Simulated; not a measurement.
# MgTi7N8: results and run times by method

The system is a crystal of composition MgTi7N8. A run at the HSE06 level (16 atoms, 4×4×4 k mesh) finished in 4.7 min, on 4 threads of an Intel Xeon at 2.5 GHz (Skylake/Cascade Lake). Every run below took under five minutes.

Cell: 16 atoms, space group Fm-3m, edges of 5.954 Å, angles of 60°, 9.33 Å³ per atom. Single points with bands on a path, computed with an electronic-structure code. Settings: no spin polarisation. Each run used 4 threads of an Intel Xeon at 2.5 GHz (Skylake/Cascade Lake).
- PBEsol (plane waves to 420 eV with PAW; 4×4×4 mesh; also forces and stress): 6.5 s; no gap, pressure 0.0 GPa, largest force 0.019 eV/Å
- r²SCAN (plane waves to 500 eV with PAW; 8×8×8 mesh; also forces and stress): 31 s; no gap, pressure 5.3 GPa, largest force 0.067 eV/Å
- HSE06 (plane waves to 420 eV with PAW; 4×4×4 mesh; also fields on a grid): 4.7 min; no gap

No ratio to PBEsol is drawn for r²SCAN or HSE06, since the runs differ in settings.

The HSE06 run was launched with `dft run input.yaml --threads 4 --pin off --max-ram 10240MiB --backend cpu --events-out ev --progress --plain --runs-dir out`.

Each time is the wall time of a single run on a host shared with other jobs, which makes it rough. The program was a development build of December 2026, and later builds may differ in speed. Results belong to these settings; their convergence is not shown here.
